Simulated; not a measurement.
# The cost of calculations on Si126P

The system is a supercell of composition Si126P with a charge of −2 per cell. A run at the HSE06 level (127 atoms, 1×1×1 shifted k mesh) took 2.1 min, on one NVIDIA H100 GPU and 4 threads of an AMD EPYC 7R13 (Zen 3), building on an earlier run. Every run below took under five minutes.

Cell: 127 atoms, edges of 15.471 Å, angles of 60°, 20.62 Å³ per atom. Single points with forces, run with an electronic-structure code. Settings: spin-polarised; total moment held. Each run used one NVIDIA H100 GPU and 4 threads of an AMD EPYC 7R13 (Zen 3).
- PBE (plane waves to 420 eV with PAW (an earlier set); 2×2×2 shifted mesh; started from an earlier run; also populations, field gradients and analysis of states): 60 s; gap 0.01 eV, largest force 0.345 eV/Å, net moment 1.00 μB
- r²SCAN (plane waves to 500 eV with PAW (an earlier set); 2×2×2 shifted mesh): 27 s; no gap, largest force 0.230 eV/Å, net moment 1.00 μB
- HSE06 (plane waves to 420 eV with PAW (an earlier set); 1×1×1 shifted mesh; started from an earlier run; also populations, field gradients and analysis of states): 2.1 min; largest force 0.269 eV/Å

No ratio to PBE is drawn for r²SCAN or HSE06, since the runs differ in settings. At one k point in this cell, the results of HSE06 may be off.

Times are wall-clock times, each measured once on a shared host, where other jobs can slow it. Other jobs may have used the GPU too. The program was a development build of December 2026, and later builds may differ in speed. With spin, its times can include a search for a lower state. Gaps lie between the cell's highest filled and lowest empty level on the k mesh. Results belong to these settings; their convergence is not shown here.
